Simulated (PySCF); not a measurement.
The cost of calculations on C5H7NS

C5H7NS (SMILES CSc1cc[nH]c1) has 14 atoms, and is taken here as neutral and with spin multiplicity 1. An NMR calculation at the PBE0/pcSseg-1 level (161 basis functions) finished in 29 s in PySCF, on 1 thread of an Intel Xeon Platinum 8375C (Ice Lake). Every run below took under a minute.

Neighbour distances include: C–S 1.76 to 1.82 Å, C–N 1.36 Å, C–C 1.37 to 1.41 Å, N–H 1.01 Å. NMR calculations with field gradients, run with PySCF 2.14.0 (with in-house routines). Settings: pcSseg-1 (161 functions); density fitting. Each run used 1 thread of an Intel Xeon Platinum 8375C (Ice Lake).

Method  Mean C shielding (ppm)  Mean H shielding (ppm)  HOMO–LUMO gap (eV)  Wall time  Notes
BLYP    81.1                    26.84                   4.64                21 s       continuum solvent, dichloromethane; also a triplet excitation
PBE0    88.7                    26.92                   6.56                29 s       also fields on a grid

No ratio is drawn from the two times, since the runs differ in settings.

Each time is the wall time of a single run on a host shared with other jobs, which makes it rough. Results belong to these settings; their convergence is not shown here.
